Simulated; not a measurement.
# What PBE and r²SCAN cost for Al2As5

The system is a crystal of composition Al2As5. A run at the r²SCAN level (7 atoms, 12×12×12 k mesh) took 1.8 min, on 1 thread of an Intel Xeon at 2.7 GHz. Every run below took under five minutes.

Starting cell: 7 atoms, space group R-3m, edges of 9.387 Å, angles of 24.2°, 17.41 Å³ per atom. Relaxation of cell and atoms, run with an electronic-structure code. Settings: plane waves to 420 eV with PAW; a 5×5×5 k mesh; no spin polarisation. PBE took 2.0 min on 1 thread of an Intel Xeon at 2.7 GHz. Result: relaxed volume 19.89 Å³/atom, no gap.

Another cell: 7 atoms, space group R-3m, edges of 11.252 Å, angles of 19.5°, 19.73 Å³ per atom. Single point with forces and stress, computed with an electronic-structure code. Settings: plane waves to 500 eV with PAW; a 12×12×12 k mesh; no spin polarisation. r²SCAN took 1.8 min on 1 thread of an Intel Xeon at 2.7 GHz. Result: no gap, pressure −1.7 GPa, largest force 0.065 eV/Å.

The r²SCAN run was launched with `dft run input.yaml --threads 1 --pin off --max-ram 2560MiB --backend cpu --events-out ev --progress --plain --runs-dir out`.

Times are wall-clock times, each measured once on a host shared with other jobs, which makes it rough. The program was a development build of December 2026, and later builds may differ in speed. Results belong to these settings; their convergence is not shown here.
